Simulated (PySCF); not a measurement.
# What B97-2 and PBE0 cost for C6H16N3P

C6H16N3P (SMILES CN(C)P1N(C)CCN1C) has 26 atoms, and is taken here as neutral and with spin multiplicity 1. An NMR calculation at the PBE0/pcSseg-1 level (257 basis functions) needed 72 s in PySCF, on 1 thread of an Arm Neoverse V2. Every run below took under five minutes.

Neighbour distances: P–N 1.72 to 1.73 Å, C–N 1.43 to 1.44 Å, C–C 1.52 Å, C–H 1.10 to 1.11 Å. NMR calculations, run with PySCF 2.14.0 (with in-house routines). Settings: pcSseg-1 (257 functions); density fitting. Each one ran with 1 thread of an Arm Neoverse V2.

| Method | Mean C shielding (ppm) | Mean H shielding (ppm) | HOMO–LUMO gap (eV) | Wall time | Notes |
| --- | --- | --- | --- | --- | --- |
| B97-2 | 141.4 | 28.73 | 6.52 | 69 s |  |
| PBE0 | 142.4 | 28.56 | 6.74 | 72 s | continuum solvent, tetrahydrofuran |

No ratio is drawn from the two times, since the runs differ in settings.

Each time is the wall time of a single run on a host shared with other jobs, which makes it rough. The results hold for the settings shown, and need not be converged.
